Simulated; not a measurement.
# PbO2: results and run times by method

The system is a crystal of composition PbO2. A run at the r²SCAN level (3 atoms, 12×12×12 k mesh) took 12 s, on 2 threads of an Arm Neoverse V2.

Cell: 3 atoms, space group R-3m, edges of 4.873 Å, angles of 41.4°, 15.25 Å³ per atom. Single points with forces, stress and populations, computed with an electronic-structure code. Settings: a 12×12×12 k mesh; no spin polarisation. Each run used 2 threads of an Arm Neoverse V2.
- LDA (plane waves to 420 eV with PAW): 3.9 s; gap 0.02 eV, pressure −8.5 GPa, largest force 0.418 eV/Å
- PBEsol (plane waves to 420 eV with PAW): 4.0 s; gap 0.08 eV, pressure −4.8 GPa, largest force 0.227 eV/Å
- r²SCAN (plane waves to 500 eV with PAW; also fields on a grid): 12 s; gap 0.36 eV, pressure −5.8 GPa, largest force 0.353 eV/Å

No ratio to LDA is drawn for r²SCAN, since the runs differ in settings.

The r²SCAN run was launched with `dft run input.yaml --threads 2 --pin off --max-ram 2662MiB --backend cpu --events-out ev --progress --plain --runs-dir out`.

Times are wall-clock times, each measured once on a shared host, where other jobs can slow it. The times of the program are those of a development build of December 2026. Gaps are read on the k mesh, which can miss the band edges. The results hold for the settings shown, and need not be converged.
